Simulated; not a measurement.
# The cost of calculations on InAsH4

InAsH4 (SMILES [AsH2][InH2]) has 6 atoms, and is taken here as neutral and with spin multiplicity 1. A run at the CCSD(T)/def2-TZVPP level (154 basis functions) finished in 46 s, on 2 threads of an Arm Neoverse V1. Every run below took under a minute.

Neighbour distances: In–As 2.59 Å, In–H 1.73 Å, As–H 1.52 Å. Single points, computed with an electronic-structure code. Settings: core potential. Each one ran with 2 threads of an Arm Neoverse V1.

| Method | Basis | Energy (hartree) | Correlation energy (hartree) | HOMO–LUMO gap (eV) | Dipole (D) | Wall time | Notes |
| --- | --- | --- | --- | --- | --- | --- | --- |
| BLYP-D4 | def2-TZVPP (154 functions) | −2428.40133 | – | 3.30 | – | 2.1 s |  |
| revPBE-D4 | def2-TZVPP (154 functions) | −2428.28267 | – | 3.49 | – | 1.9 s |  |
| B97M-V | def2-TZVPP (154 functions) | −2427.99208 | – | 3.64 | – | 8.5 s |  |
| r²SCAN-D4 | def2-TZVPP (154 functions) | −2428.46009 | – | 3.91 | 0.51 | 4.7 s | also forces |
| BHLYP-D4 | def2-TZVPP (154 functions) | −2428.30621 | – | 6.56 | – | 3.0 s |  |
| HSE06-D4 | def2-TZVPP (154 functions) | −2428.12662 | – | 4.36 | – | 3.0 s |  |
| PBE0-D4 | def2-TZVPP (154 functions) | −2428.12707 | – | 5.10 | – | 3.0 s |  |
| PBE-QIDH | def2-TZVPP (154 functions) | −2427.59513 | – | – | – | 5.0 s | 13 frozen orbitals |
| MP2 | def2-QZVPP (291 functions) | −2426.81531 | −1.04274 | – | – | 13 s | 13 frozen orbitals |
| RPA@PBE | def2-TZVPP (154 functions) | −2426.56638 | −0.88639 | – | – | 4.7 s | 13 frozen orbitals |
| CCSD(T) | def2-TZVPP (154 functions) | −2426.33280 | −0.60702 | – | – | 46 s | 13 frozen orbitals |

On like hardware and at like settings, PBE-QIDH/def2-TZVPP took about 2.4 times as long as BLYP-D4/def2-TZVPP, RPA@PBE/def2-TZVPP about 2.3 times and CCSD(T)/def2-TZVPP about 22 times. No ratio to BLYP-D4/def2-TZVPP is drawn for r²SCAN-D4/def2-TZVPP or MP2/def2-QZVPP, since the runs differ in settings.

The CCSD(T)/def2-TZVPP run was launched with `dft run in.yaml --threads 2 --pin off --events-out ev --progress --plain --max-ram 4352MiB`.

Times are wall-clock times, each measured once on a host shared with other jobs, which makes it rough. The program was a development build of December 2026, and later builds may differ in speed. Unless noted, its times include a search for a lower state from other starts. Results belong to these settings; their convergence is not shown here.
